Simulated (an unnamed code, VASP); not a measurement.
What PBE and PBE0 cost for Zn16Se15

The system is a supercell of composition Zn16Se15. A run at the PBE0 level (31 atoms, 1×1×1 k mesh) needed 9.6 min in VASP, with 1 MPI rank on an Intel Xeon.

Cell: 31 atoms, edges of 9.812 Å, angles of 109.5°, 23.46 Å³ per atom. Single points with forces and stress, computed with VASP 6.6.1. Settings: plane waves to 400 eV with PAW (Se, Zn); a 1×1×1 k mesh; no spin polarisation. Each run used 1 MPI rank on an Intel Xeon.

Method  Gap (eV)  Pressure (GPa)  Largest force (eV/Å)  Wall time  Notes
PBE     2.10      0.1             0.022                 2.6 min    also fields on a grid
PBE0    4.02      −1.8            0.116                 9.6 min    PRECFOCK = Fast

No cost ratio is given, since the runs differ in settings. From PBE to PBE0 the gap goes from 2.10 to 4.02 eV. The time of PBE0 includes a first step with PBE, which took 2.3 min.

Cell: 31 atoms, edges of 9.812 Å, angles of 109.5°, 23.46 Å³ per atom. Its atoms' positions may differ from those above. Single points with forces, run with the unnamed code. Settings: a 1×1×1 shifted k mesh; no spin polarisation. Hardware for each run: 8 threads of an AMD EPYC 7R43 (Zen 3).

Method  Basis                         Gap (eV)  Largest force (eV/Å)
PBE     PAW (an earlier set), 550 eV  2.55      0.004
r²SCAN  PAW (an earlier set), 500 eV  2.92      0.134

Each step of the PBE0 run was launched with:
    mpirun -np 1 vasp_gam > vasp.out

Times are wall-clock times, each measured once on a shared host, where other jobs can slow it. Gaps lie between the cell's highest filled and lowest empty level on the k mesh. The 1×1×1 mesh is coarse, and a denser one would cost more. The results hold for the settings shown, and need not be converged.
